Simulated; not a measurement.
# Timings for W23SbHS48: PBE, HSE06 and more

The system is a supercell of composition W23SbHS48 with a charge of +1 per cell. A run at the HSE06 level (73 atoms, 1×1×1 shifted k mesh) took 76 s, on one NVIDIA H100 GPU and 4 threads of an AMD EPYC 7R13 (Zen 3), building on an earlier run. Every run below took under five minutes.

Cell: 73 atoms, edges of 10.833, 10.833 and 12.165 Å, angles of 90°, 90° and 120°, 16.93 Å³ per atom. Single points with forces, computed with an electronic-structure code. Settings: spin-polarised; total moment held. Each run used one NVIDIA H100 GPU and 4 threads of an AMD EPYC 7R13 (Zen 3).

| Method | Basis | k mesh | Gap (eV) | Largest force (eV/Å) | Net moment (μB) | Wall time | Notes |
| --- | --- | --- | --- | --- | --- | --- | --- |
| PBE | PAW (an earlier set), 420 eV | 2×2×2 shifted | 0.06 | 0.229 | 1.00 | 24 s | started from an earlier run; also populations, field gradients and analysis of states |
| r²SCAN | PAW (an earlier set), 500 eV | 2×2×2 shifted | 0.12 | 0.341 | 1.00 | 26 s |  |
| HSE06 | PAW (an earlier set), 420 eV | 1×1×1 shifted | – | 0.532 | – | 76 s | started from an earlier run; also populations, field gradients and analysis of states |

No ratio to PBE is drawn for r²SCAN or HSE06, since the runs differ in settings. At one k point in this cell, the results of HSE06 may be off. A busy host probably lengthened the runs of r²SCAN and HSE06.

Each time is the wall time of a single run on a host shared with other jobs, which makes it rough. Other jobs may have used the GPU too. The program was a development build of December 2026, and later builds may differ in speed. With spin, its times can include a search for a lower state. Gaps lie between the cell's highest filled and lowest empty level on the k mesh. Results belong to these settings; their convergence is not shown here.
